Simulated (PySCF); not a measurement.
The cost of calculations on EuB3H12

EuB3H12 has 16 atoms, and is taken here as neutral and with spin multiplicity 1. A run at the TPSSh level (135 basis functions) finished in 11 s in PySCF, on 4 threads of an Arm Neoverse V2, building on an earlier run. Every run below took under a minute.

Neighbour distances: Eu–B 2.50 Å, Eu–H 2.30 to 2.34 Å, B–H 1.21 to 1.27 Å. Single points with forces, computed with PySCF 2.14.0. Settings: Eu lcecp-1-SVP with ECP52, B def2-SVP, H def2-SVP (135 functions); density fitting; 6 f electrons in the core, outside the multiplicity; started from an earlier run. Each one ran with 4 threads of an Arm Neoverse V2.

Method  Energy (hartree)  HOMO–LUMO gap (eV)  Wall time
BP86    −117.11719        4.56                6.3 s
M06-L   −117.09106        5.46                11 s
TPSS    −117.13481        5.00                11 s
TPSSh   −117.12201        5.83                11 s

No ratio to BP86 is drawn for M06-L, TPSS or TPSSh, because of a start from an earlier run.

The TPSSh run was launched with:
    OMP_NUM_THREADS=4 python run.py

Each time is the wall time of a single run on a host shared with other jobs, which makes it rough. Results belong to these settings; their convergence is not shown here.
